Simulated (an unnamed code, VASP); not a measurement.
# How long does r²SCAN take for CrOs?

The system is a crystal of composition CrOs. A run at the r²SCAN level (2 atoms, 8×8×8 k mesh) took 2.0 min in VASP, with 1 MPI rank on an AMD EPYC 7R13 (Zen 3).

Starting cell: 2 atoms, space group Pm-3m, edges of 2.991 Å, angles of 90°, 13.38 Å³ per atom. Relaxation of cell and atoms, run with the unnamed code. Further output: populations. Settings: plane waves to 420 eV with PAW; an 18×18×18 k mesh; spin-polarised; PBE. Result: relaxed volume 13.41 Å³/atom, no gap, net moment 1.76 μB.

Another cell: 2 atoms, space group Pm-3m, edges of 2.985 Å, angles of 90°, 13.31 Å³ per atom. Single point, computed with VASP 6.6.1. Settings: plane waves to 660 eV with PAW (Cr_pv, Os); an 8×8×8 k mesh; no spin polarisation. r²SCAN took 2.0 min with 1 MPI rank on an AMD EPYC 7R13 (Zen 3). Result: no gap, pressure −9.5 GPa.

The time of r²SCAN includes a first step with PBE, which took 34 s. A busy host probably lengthened the run of r²SCAN.

Each step of the r²SCAN run was launched with `mpirun -np 1 vasp_std > vasp.out`.

Times are wall-clock times, each measured once on a host shared with other jobs, which makes it rough. The results hold for the settings shown, and need not be converged.
